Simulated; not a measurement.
# The cost of calculations on C2H6MgSe

C2H6MgSe has 10 atoms, and is taken here as neutral and with spin multiplicity 1. A run at the CCSD(T)/def2-TZVP level (178 basis functions) needed 60 s, on 4 threads of an Arm Neoverse V2, building on an earlier run. Every run below took under five minutes.

Neighbour distances: Mg–Se 2.44 Å, C–Se 1.97 Å, Mg–C 2.09 Å, C–H 1.10 Å. Single points, computed with an electronic-structure code. Settings: def2-TZVP (178 functions); no search from other starts; started from an earlier run. Each run used 4 threads of an Arm Neoverse V2.

| Method | Energy (hartree) | Correlation energy (hartree) | HOMO–LUMO gap (eV) | Dipole (D) | Wall time | Notes |
| --- | --- | --- | --- | --- | --- | --- |
| PBE-D4 | −2680.91839 | – | 3.46 | 1.54 | 1.8 s | also forces |
| revPBE-D4 | −2681.26635 | – | 3.50 | – | 1.4 s |  |
| r²SCAN-D4 | −2681.42659 | – | 4.08 | – | 3.0 s |  |
| HF | −2678.74111 | – | 9.71 | – | 1.6 s |  |
| HSE06-D4 | −2681.02154 | – | 4.46 | – | 2.4 s |  |
| PBE0-D4 | −2681.02943 | – | 5.20 | – | 2.2 s |  |
| ωB97M-V | −2681.31335 | – | 8.53 | – | 7.0 s |  |
| RPA@PBE | −2680.00568 | −1.30714 | – | – | 2.9 s | 12 frozen orbitals |
| CCSD(T) | −2679.62760 | −0.88647 | – | – | 60 s | 12 frozen orbitals |

No ratio to PBE-D4 is drawn for the higher levels, since the runs differ in settings.

The CCSD(T) run was launched with `dft run in.yaml --threads 4 --pin off --events-out ev --progress --plain --max-ram 3916MiB`.

Each time is the wall time of a single run on a shared host, where other jobs can slow it. The times of the program are those of a development build of December 2026. The results hold for the settings shown, and need not be converged.
